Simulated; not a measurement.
# C3H10AlB: results and run times by method

C3H10AlB has 15 atoms, and is taken here as neutral and with spin multiplicity 1. A run at the r²SCAN-D4/def2-SVP level (124 basis functions) finished in 2.0 s, on 2 threads of an Arm Neoverse V2.

Neighbour distances include: Al–C 2.26 Å, Al–B 2.24 Å, C–C 1.35 to 1.49 Å, B–C 1.65 Å. Single points, computed with an electronic-structure code. Hardware for each run: 2 threads of an Arm Neoverse V2.
- r²SCAN-D4 (def2-SVP, 124 functions; no search from other starts): 2.0 s; energy −387.27549 hartree
- HF (STO-3G, 39 functions): 0.16 s; energy −381.36791 hartree

No cost ratio is given, since the runs differ in settings.

The r²SCAN-D4/def2-SVP run was launched with `dft run input.yaml --threads 2 --pin off --max-ram 4350MiB --events-out events.jsonl --progress --plain --runs-dir runs`.

Each time is the wall time of a single run on a host shared with other jobs, which makes it rough. The program was a development build of December 2026, and later builds may differ in speed. Unless noted, its times include a search for a lower state from other starts. Results belong to these settings; their convergence is not shown here.
